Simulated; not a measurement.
Mg64HO64 at 3 levels of theory: results, times and hardware

The system is a supercell of composition Mg64HO64 with a charge of −1 per cell. A run at the HSE06 level (129 atoms, 1×1×1 k mesh) needed 17 s, on one NVIDIA H100 GPU and 4 threads of an AMD EPYC 7R13 (Zen 3).

Cell: 129 atoms, edges of 12.033 Å, angles of 60°, 9.55 Å³ per atom. Single points with forces, run with an electronic-structure code. Settings: no spin polarisation. Hardware for each run: one NVIDIA H100 GPU and 4 threads of an AMD EPYC 7R13 (Zen 3).

Method  Basis                         k mesh         Gap (eV)  Largest force (eV/Å)  Wall time
PBE     PAW (an earlier set), 420 eV  1×1×1 shifted  2.28      0.030                 2.4 s
r²SCAN  PAW (an earlier set), 500 eV  1×1×1          2.76      0.127                 4.0 s
HSE06   PAW (an earlier set), 420 eV  1×1×1          3.49      0.143                 17 s

No ratio to PBE is drawn for r²SCAN or HSE06, since the runs differ in settings.

Times are wall-clock times, each measured once on a host shared with other jobs, which makes it rough. Other jobs may have used the GPU too. The times of the program are those of a development build of December 2026. Gaps lie between the cell's highest filled and lowest empty level on the k mesh. Results belong to these settings; their convergence is not shown here.
